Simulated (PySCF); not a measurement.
# How long does B3LYP take for C2H9BSSi?

C2H9BSSi has 14 atoms, and is taken here as neutral and with spin multiplicity 1. An NMR calculation at the B3LYP/pcSseg-1 level (144 basis functions) needed 14 s in PySCF, on 1 thread of an Arm Neoverse V2. Every run below took under a minute.

Neighbour distances include: Si–S 2.27 Å, C–S 1.82 Å, B–S 2.03 Å, Si–C 1.87 Å. NMR calculations, run with PySCF 2.14.0 (with in-house routines). Settings: pcSseg-1 (144 functions); density fitting. Hardware for each run: 1 thread of an Arm Neoverse V2.

| Method | Mean C shielding (ppm) | Mean H shielding (ppm) | HOMO–LUMO gap (eV) | Wall time |
| --- | --- | --- | --- | --- |
| KT3 | 171.5 | 29.72 | 4.59 | 16 s |
| PBE | 169.2 | 29.56 | 4.53 | 16 s |
| B3LYP | 168.9 | 29.81 | 6.03 | 14 s |
| PBE0 | 174.6 | 29.67 | 6.42 | 13 s |
| WP04 | 161.0 | 30.09 | 5.74 | 12 s |

With matching settings and hardware, PBE0 took about 0.77 times as long as PBE. A ratio under one can come from fewer iterations or a quieter host.

Times are wall-clock times, each measured once on a host shared with other jobs, which makes it rough. The results hold for the settings shown, and need not be converged.
